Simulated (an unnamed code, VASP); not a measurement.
# What r²SCAN cost for CdO2

The system is a crystal of composition CdO2. A relaxation of cell and atoms at the r²SCAN+rVV10 level (3 atoms, 10×10×10 k mesh) finished in 29 s in the unnamed code, on 2 threads of an AMD EPYC 7R13 (Zen 3).

Starting cell: 3 atoms, space group I4/mmm, edges of 4.266 Å, angles of 136.3°, 136.3° and 63.6°, 12.21 Å³ per atom. Relaxation of cell and atoms, run with the unnamed code. Settings: plane waves to 500 eV with PAW; a 10×10×10 k mesh; no spin polarisation. r²SCAN+rVV10 took 29 s on 2 threads of an AMD EPYC 7R13 (Zen 3). Result: relaxed volume 11.79 Å³/atom, gap 0.50 eV.

Another cell: 12 atoms, space group P-1, edges of 7.268, 4.013 and 6.927 Å, angles of 116.4°, 118.5° and 89.6°, 12.80 Å³ per atom. Single point with forces and stress, computed with VASP 6.6.1. Settings: plane waves to 600 eV with PAW (Cd, O); a 6×6×6 k mesh; no spin polarisation. PBEsol result: gap 0.70 eV, pressure 1.1 GPa, largest force 0.142 eV/Å.

The r²SCAN+rVV10 run was launched with `dft run input.yaml --threads 2 --pin off --max-ram 29491MiB --backend cpu --events-out ev --progress --plain --runs-dir out`.

Times are wall-clock times, each measured once on a shared host, where other jobs can slow it. The times of the unnamed code are those of a development build of December 2026. Gaps are read on the k mesh, which can miss the band edges. The results hold for the settings shown, and need not be converged.
